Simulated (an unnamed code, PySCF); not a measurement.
# Timings for C2H10BNO: r²SCAN, CCSD(T) and more

C2H10BNO (SMILES C[NH2+][BH2-]OC) has 15 atoms, and is taken here as neutral and with spin multiplicity 1. A run at the CCSD(T)/def2-SVP level (120 basis functions) finished in 19 s in the unnamed code, on 2 threads of an Intel Xeon at 2.7 GHz.

Neighbour distances include: C–O 1.39 Å, C–N 1.47 Å, B–O 1.43 Å, B–N 1.70 Å. Single points, computed with the unnamed code. Each run used 2 threads of an Intel Xeon at 2.7 GHz.

| Method | Basis | Energy (hartree) | Correlation energy (hartree) | Wall time | Notes |
| --- | --- | --- | --- | --- | --- |
| MP2 | def2-TZVPP (295 functions) | −236.61363 | −0.94182 | 12 s | 5 frozen orbitals |
| CCSD(T) | def2-SVP (120 functions) | −236.24531 | −0.84275 | 19 s | 5 frozen orbitals |

No cost ratio is given, since the runs differ in settings.

Another geometry was used too. Neighbour distances include: C–O 1.39 Å, C–N 1.45 Å, B–O 1.42 Å, B–N 1.75 Å. TDDFT calculation with polarisability and fields on a grid, run with PySCF 2.14.0 (with in-house routines). Settings: def2-SVPD (183 functions); density fitting; PBE0 (6 singlets and 2 triplets). Result: lowest singlet excitation 5.91 eV, HOMO–LUMO gap 7.02 eV.

Another geometry was used too. Neighbour distances include: C–O 1.39 Å, C–N 1.46 Å, B–O 1.42 Å, B–N 1.75 Å. Single point, computed with the unnamed code. Settings: def2-SVP (120 functions); no search from other starts. r²SCAN-D4 took 2.0 s on 2 threads of an Intel Xeon at 2.7 GHz. Result: energy −236.76214 hartree.

The CCSD(T)/def2-SVP run was launched with `dft run input.yaml --threads 2 --pin off --max-ram 4350MiB --events-out events.jsonl --progress --plain --runs-dir runs`.

Each time is the wall time of a single run on a shared host, where other jobs can slow it. The times of the unnamed code are those of a development build of December 2026. Unless noted, its times include a search for a lower state from other starts. Results belong to these settings; their convergence is not shown here.
